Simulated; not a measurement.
# C3H8OZn: results and run times by method

C3H8OZn (SMILES CCC=[O+][ZnH2-]) has 13 atoms, and is taken here as neutral and with spin multiplicity 1. A run at the r²SCAN-D4/def2-SVP level (127 basis functions) needed 2.4 s, on 2 threads of an Arm Neoverse V1. Every run below took under ten seconds.

Neighbour distances include: Zn–O 2.13 Å, C–O 1.21 Å, C–C 1.49 to 1.52 Å, Zn–H 1.50 to 1.51 Å. Single points, computed with an electronic-structure code. Each one ran with 2 threads of an Arm Neoverse V1.

| Method | Basis | Energy (hartree) | Wall time | Notes |
| --- | --- | --- | --- | --- |
| r²SCAN-D4 | def2-SVP (127 functions) | −1973.18158 | 2.4 s | no search from other starts |
| HF | STO-3G (46 functions) | −1947.84147 | 3.3 s |  |

No cost ratio is given, since the runs differ in settings.

The r²SCAN-D4/def2-SVP run was launched with `dft run input.yaml --threads 2 --pin off --max-ram 4350MiB --events-out events.jsonl --progress --plain --runs-dir runs`.

Each time is the wall time of a single run on a shared host, where other jobs can slow it. The times of the program are those of a development build of December 2026. Unless noted, its times include a search for a lower state from other starts. Results belong to these settings; their convergence is not shown here.
